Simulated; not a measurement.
Timings for C3H4CuFN2: PBE, CCSD(T) and more

C3H4CuFN2 has 11 atoms, and is taken here with a charge of +1 and with spin multiplicity 2. A run at the CCSD(T)/def2-SVP level (135 basis functions) needed 2.1 min, on 4 threads of an Intel Xeon at 2.7 GHz, building on an earlier run. Every run below took under five minutes.

Neighbour distances include: Cu–F 1.75 Å, Cu–N 1.85 Å, N–N 1.35 Å, C–N 1.35 to 1.36 Å. Single points, computed with an electronic-structure code. Settings: unrestricted; no search from other starts. Hardware for each run: 4 threads of an Intel Xeon at 2.7 GHz.

Method   Basis                      Energy (hartree)  Correlation energy (hartree)  Wall time  Notes
PBE-D4   def2-TZVP (255 functions)  −1965.86568       –                             14 s       started from an earlier run
PBE0-D4  def2-TZVP (255 functions)  −1965.85566       –                             43 s
ωB97M-V  def2-TZVP (255 functions)  −1966.25289       –                             1.7 min    started from an earlier run
CCSD(T)  def2-SVP (135 functions)   −1963.70569       −1.19076                      2.1 min    15 frozen orbitals; started from an earlier run

No ratio to PBE-D4/def2-TZVP is drawn for PBE0-D4/def2-TZVP, ωB97M-V/def2-TZVP or CCSD(T)/def2-SVP, because of different settings or a start from an earlier run.

The CCSD(T)/def2-SVP run was launched with:
    dft run in.yaml --threads 4 --pin off --events-out ev --progress --plain --max-ram 4787MiB

Times are wall-clock times, each measured once on a host shared with other jobs, which makes it rough. The program was a development build of December 2026, and later builds may differ in speed. Results belong to these settings; their convergence is not shown here.
